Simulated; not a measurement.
# How long does HSE06 take for Mo18CHS35?

The system is a supercell of composition Mo18CHS35 with a charge of +1 per cell. A run at the HSE06 level (55 atoms, 1×1×1 shifted k mesh) took 15 s, on one NVIDIA H100 GPU and 2 threads of an AMD EPYC 7R13 (Zen 3), building on an earlier run. Every run below took under a minute.

Cell: 55 atoms, edges of 9.367, 9.367 and 12.083 Å, angles of 90°, 90° and 120°, 16.69 Å³ per atom. Single points with forces, computed with an electronic-structure code. Settings: a 1×1×1 shifted k mesh; no spin polarisation. Each run used one NVIDIA H100 GPU and 2 threads of an AMD EPYC 7R13 (Zen 3).

| Method | Basis | Gap (eV) | Largest force (eV/Å) | Wall time | Notes |
| --- | --- | --- | --- | --- | --- |
| LDA | PAW (an earlier set), 420 eV | 0.22 | 0.655 | 2.4 s |  |
| PBE | PAW (an earlier set), 550 eV | 0.23 | 0.017 | 2.7 s |  |
| r²SCAN | PAW (an earlier set), 500 eV | 0.27 | 0.218 | 3.1 s |  |
| HSE06 | PAW (an earlier set), 420 eV | – | 0.585 | 15 s | started from an earlier run; also populations and analysis of states |

No ratio to PBE is drawn for r²SCAN or HSE06, since the runs differ in settings. At one k point in this cell, the results of HSE06 may be off.

Each time is the wall time of a single run on a host shared with other jobs, which makes it rough. Other jobs may have used the GPU too. The times of the program are those of a development build of December 2026. Gaps lie between the cell's highest filled and lowest empty level on the k mesh. The 1×1×1 mesh is coarse, and a denser one would cost more. Results belong to these settings; their convergence is not shown here.
